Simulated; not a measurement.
# How long does PBE0 take for Si3Se4?

Si3Se4 has 7 atoms, and is taken here as neutral and with spin multiplicity 1. A run at the PBE0-D4/def2-TZVP level (303 basis functions) needed 9.5 s, on 4 threads of an AMD EPYC 9B45 (Zen 5).

Neighbour distances: Si–Se 2.08 to 2.56 Å. Single points, run with an electronic-structure code. Settings: def2-TZVP (303 functions); no search from other starts. Hardware for each run: 4 threads of an AMD EPYC 9B45 (Zen 5).
- PBE-D4 (started from an earlier run): 2.5 s; energy −10473.04011 hartree, HOMO–LUMO gap 0.94 eV
- r²SCAN-D4 (started from an earlier run): 4.8 s; energy −10474.76184 hartree, HOMO–LUMO gap 1.06 eV
- PBE0-D4: 9.5 s; energy −10473.40120 hartree, HOMO–LUMO gap 2.26 eV

No ratio to PBE-D4 is drawn for r²SCAN-D4 or PBE0-D4, because of different settings or a start from an earlier run.

The PBE0-D4 run was launched with `dft run in.yaml --threads 4 --pin off --events-out ev --progress --plain --max-ram 6963MiB`.

Each time is the wall time of a single run on a shared host, where other jobs can slow it. The program was a development build of December 2026, and later builds may differ in speed. The results hold for the settings shown, and need not be converged.
